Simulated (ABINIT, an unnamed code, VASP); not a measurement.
CsGeI3 at 6 levels of theory: results, times and hardware

The system is a crystal of composition CsGeI3. A run at the G₀W₀@LDA level (5 atoms, 3×3×3 k mesh) finished in ABINIT, on 1 thread of an Intel Xeon 6975P-C (Granite Rapids).

Cell: 5 atoms, space group R3m, edges of 6.100 Å, angles of 87.8°, 45.30 Å³ per atom. Single points with forces and stress, run with the unnamed code. Settings: no spin polarisation.

Method  Basis        k mesh  Gap (eV)  Pressure (GPa)  Largest force (eV/Å)  Wall time  Hardware                                           Notes
PBE     PAW, 420 eV  4×4×4   1.08      0.5             0.190                 4.0 s      4 threads, Arm Neoverse V2                         also fields on a grid
r²SCAN  PAW, 500 eV  4×4×4   1.25      0.0             0.001                 14 s       2 threads, Arm Neoverse V1
HSE06   PAW, 420 eV  2×2×2   1.64      1.1             0.657                 20 s       4 threads, Arm Neoverse V2                         also fields on a grid
PBE0    PAW, 420 eV  2×2×2   2.34      1.0             0.658                 1.8 min    1 × NVIDIA H100 + 1 thread, AMD EPYC 7R13 (Zen 3)  also bands on a path and fields on a grid

No ratio to PBE is drawn for r²SCAN, HSE06 or PBE0, since the runs differ in hardware or settings. A busy host probably lengthened the run of PBE0.

Another cell: 5 atoms, space group R3m, edges of 5.983 Å, angles of 88.6°, 42.79 Å³ per atom. Single points, computed with ABINIT 10.8.3 (patched build). Settings: no spin polarisation.

Method    Basis                                          k mesh  Gap (eV)  Pressure (GPa)  Largest force (eV/Å)  Hardware                                       Notes
PBE       PseudoDojo NC SR PBE v0.4.1 standard, 1088 eV  4×4×4   0.79      1.1             0.134                 1 thread, Arm Neoverse V1                      also forces and stress
G₀W₀@LDA  HGH LDA, 381 eV                                3×3×3   4.04      –               –                     1 thread, Intel Xeon 6975P-C (Granite Rapids)  191 bands; screening to 101 eV; contour deformation

The 4.04 eV of G₀W₀@LDA is a quasiparticle gap; its starting point has 2.94 eV.

The starting cell is the same as just above. Relaxations of cell and atoms, run with VASP 6.6.1. Settings: a 6×6×6 k mesh; no spin polarisation.

Method  Basis                         Relaxed volume (Å³/atom)  Gap (eV)  Hardware
LDA     PAW (Cs_sv, Ge_d, I), 500 eV  38.55                     0.42      1 MPI rank, Intel Xeon (Emerald Rapids)
r²SCAN  PAW (Cs_sv, Ge_d, I), 550 eV  44.61                     1.14      1 MPI rank, Intel Xeon

The G₀W₀@LDA run was launched with:
    abinit run.abi > log 2>&1

Times are wall-clock times, each measured once on a host shared with other jobs, which makes it rough. Other jobs may have used the GPU too. The unnamed code was a development build of December 2026, and later builds may differ in speed. Gaps are read on the k mesh, which can miss the band edges. Results belong to these settings; their convergence is not shown here.
